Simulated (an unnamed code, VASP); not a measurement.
InGaO at 2 levels of theory: results, times and hardware

The system is a crystal of composition InGaO. A run at the r²SCAN level (3 atoms, 12×12×12 k mesh) finished in 75 s in the unnamed code, on 1 thread of an Intel Xeon at 2.5 GHz (Skylake/Cascade Lake).

Starting cell: 3 atoms, space group R3m, edges of 5.434 Å, angles of 36.5°, 16.91 Å³ per atom. Relaxation of cell and atoms, run with VASP 6.6.1. Settings: plane waves to 600 eV with PAW (Ga_d, In_d, O); a 5×5×5 k mesh; no spin polarisation; PBE with 1 MPI rank on an Intel Xeon. Result: relaxed volume 18.15 Å³/atom, gap 0.15 eV.

Another cell: 3 atoms, space group R3m, edges of 6.983 Å, angles of 26.1°, 19.32 Å³ per atom. Single point with forces and stress, computed with the unnamed code. Settings: plane waves to 500 eV with PAW; a 12×12×12 k mesh; no spin polarisation. r²SCAN took 75 s on 1 thread of an Intel Xeon at 2.5 GHz (Skylake/Cascade Lake). Result: no gap, pressure −3.4 GPa, largest force 0.389 eV/Å.

The r²SCAN run was launched with:
    dft run input.yaml --threads 1 --pin off --max-ram 2560MiB --backend cpu --events-out ev --progress --plain --runs-dir out

Times are wall-clock times, each measured once on a shared host, where other jobs can slow it. The times of the unnamed code are those of a development build of December 2026. Gaps are read on the k mesh, which can miss the band edges. Results belong to these settings; their convergence is not shown here.
